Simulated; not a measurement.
# How long does PBE0 take for C2CrO2?

C2CrO2 has 5 atoms, and is taken here with a charge of +1 and with spin multiplicity 6, which need not be its ground state. A geometry optimisation at the PBE0/def2-TZVP level (169 basis functions) took 13 s, on 16 threads of an AMD EPYC 7R43 (Zen 3). Every run below took under a minute.

Neighbour distances at the start: Cr–C 2.17 to 2.18 Å, C–O 1.11 to 1.14 Å. Geometry optimisations, computed with an electronic-structure code. Settings: unrestricted.
- PBE (def2-SVP, 87 functions): 9.6 s on 16 threads of an Intel Xeon at 2.5 GHz (Skylake/Cascade Lake); energy −1270.09347 hartree
- PBE0 (def2-TZVP, 169 functions): 13 s on 16 threads of an AMD EPYC 7R43 (Zen 3); energy −1270.51621 hartree

No ratio is drawn from the two times, since the runs differ in hardware and settings.

The PBE0/def2-TZVP run was launched with `dft run input.yaml --threads 16 --pin off --max-ram 49152MiB --backend cpu --events-out ev --progress --plain --runs-dir out`.

Each time is the wall time of a single run on a host shared with other jobs, which makes it rough. The program was a development build of December 2026, and later builds may differ in speed. Unless noted, its times include a search for a lower state from other starts. The results hold for the settings shown, and need not be converged.
